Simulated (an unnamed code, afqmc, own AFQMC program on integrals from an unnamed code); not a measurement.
# CH4AlFS at 12 levels of theory: results, times and hardware

CH4AlFS (SMILES [CH3][Al]([F])[SH]) has 8 atoms, and is taken here as neutral and with spin multiplicity 3, which need not be its ground state.

Neighbour distances include: Al–S 2.18 Å, Al–F 1.65 Å, Al–C 1.93 Å, S–H 1.34 Å. Single points, computed with the unnamed code. Settings: cc-pVDZ (84 functions); unrestricted. Each one ran with 1 thread of an Arm Neoverse V2.

| Method | Energy (hartree) | Correlation energy (hartree) | Wall time | Notes |
| --- | --- | --- | --- | --- |
| PBE | −780.43082 | – | 76 s |  |
| revPBE | −780.72219 | – | 64 s |  |
| r²SCAN | −780.77466 | – | 99 s |  |
| HF | −779.01492 | – | 27 s |  |
| B3LYP | −780.92580 | – | 2.0 min |  |
| HSE06 | −780.47081 | – | 89 s |  |
| PBE0 | −780.49043 | – | 95 s |  |
| B2PLYP | −780.50135 | – | 60 s | 12 frozen orbitals |
| MP2 | −779.51985 | −0.50494 | 43 s | 12 frozen orbitals |
| RPA@PBE | −779.83808 | −0.90059 | 92 s | 12 frozen orbitals |
| CCSD(T) | −779.57840 | −0.56348 | 2.5 min | 12 frozen orbitals |

No ratio to PBE is drawn for the higher levels, because of different settings or searches for a lower state. MP2 gives 90 % of the correlation energy of CCSD(T).

Another geometry was used too. Neighbour distances include: Al–S 2.18 Å, Al–F 1.67 Å, Al–C 1.93 Å, S–H 1.35 Å. The geometry need not be a minimum. Single point, run with afqmc (an in-house AFQMC program). Settings: def2-TZVP (160 functions); unrestricted; 24 correlated electrons; integrals made beforehand; AFQMC/CISD (phaseless, with the CISD trial state; statistical error 0.64 millihartree). Result: energy −779.81550 hartree.

The AFQMC/CISD/def2-TZVP run was launched with `afqmc ham --method phaseless --trial cisd --walkers 300 --populations 10 --least-time 60 --time-step 0.005 --steps-per-block 50 --equilibration-blocks 28 --max-blocks 4000 --target-error 0.0003 --factor-cut 1e-05 --start spin_pure --seed 5707 --release-times 0.21,0.42,0.63,0.9 --release-step 0.03 --release-every 5 --taylor-order 6`.

Each time is the wall time of a single run on a shared host, where other jobs can slow it. The times of the unnamed code are those of a development build of December 2026. Unless noted, its times include a search for a lower state from other starts. Results belong to these settings; their convergence is not shown here.
